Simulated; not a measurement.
# C6H18HfN2O2: results and run times by method

C6H18HfN2O2 has 29 atoms, and is taken here as neutral and with spin multiplicity 1. A run at the CCSD(T)/def2-TZVPP level (618 basis functions) needed 1.7 min, on one NVIDIA H100 GPU and 11 threads of an AMD EPYC 7R13 (Zen 3).

Neighbour distances include: Hf–O 1.95 Å, Hf–N 2.05 Å, Hf–C 3.04 to 3.13 Å, C–N 1.44 to 1.45 Å. Single points, run with an electronic-structure code. Settings: core potential. Each one ran with one NVIDIA H100 GPU and 11 threads of an AMD EPYC 7R13 (Zen 3).

| Method | Basis | Energy (hartree) | Correlation energy (hartree) | HOMO–LUMO gap (eV) | Wall time | Notes |
| --- | --- | --- | --- | --- | --- | --- |
| BLYP-D4 | def2-TZVPP (618 functions) | −547.67307 | – | 3.94 | 4.0 s |  |
| revPBE-D4 | def2-TZVPP (618 functions) | −547.80343 | – | 4.05 | 6.5 s |  |
| B97M-V | def2-TZVPP (618 functions) | −547.79964 | – | 4.40 | 6.5 s |  |
| r²SCAN-D4 | def2-TZVPP (618 functions) | −547.59501 | – | 4.68 | 7.5 s | also forces |
| CAM-B3LYP-D4 | def2-TZVPP (618 functions) | −547.59519 | – | 7.98 | 4.1 s |  |
| HSE06-D4 | def2-TZVPP (618 functions) | −547.24080 | – | 5.22 | 7.0 s |  |
| PBE0-D4 | def2-TZVPP (618 functions) | −547.27113 | – | 5.97 | 4.8 s |  |
| B2PLYP | def2-TZVPP (618 functions) | −547.33437 | – | – | 7.0 s | 10 frozen orbitals |
| MP2 | def2-QZVPP (1191 functions) | −546.69187 | −2.48366 | – | 10 s | 10 frozen orbitals |
| RPA@PBE | def2-TZVPP (618 functions) | −547.71961 | −3.67119 | – | 7.5 s | 10 frozen orbitals |
| CCSD(T) | def2-TZVPP (618 functions) | −546.65185 | −2.46785 | – | 1.7 min | 10 frozen orbitals |

No ratio to BLYP-D4/def2-TZVPP is drawn for the higher levels, because of different settings or a GPU on a shared host.

The CCSD(T)/def2-TZVPP run was launched with `dft run in.yaml --threads 11 --pin off --events-out ev --progress --plain --max-ram 174080MiB --backend cuda --devices 0, --max-vram 75GiB`.

Each time is the wall time of a single run on a host shared with other jobs, which makes it rough. The program was a development build of December 2026, and later builds may differ in speed. Unless noted, its times include a search for a lower state from other starts. Results belong to these settings; their convergence is not shown here.
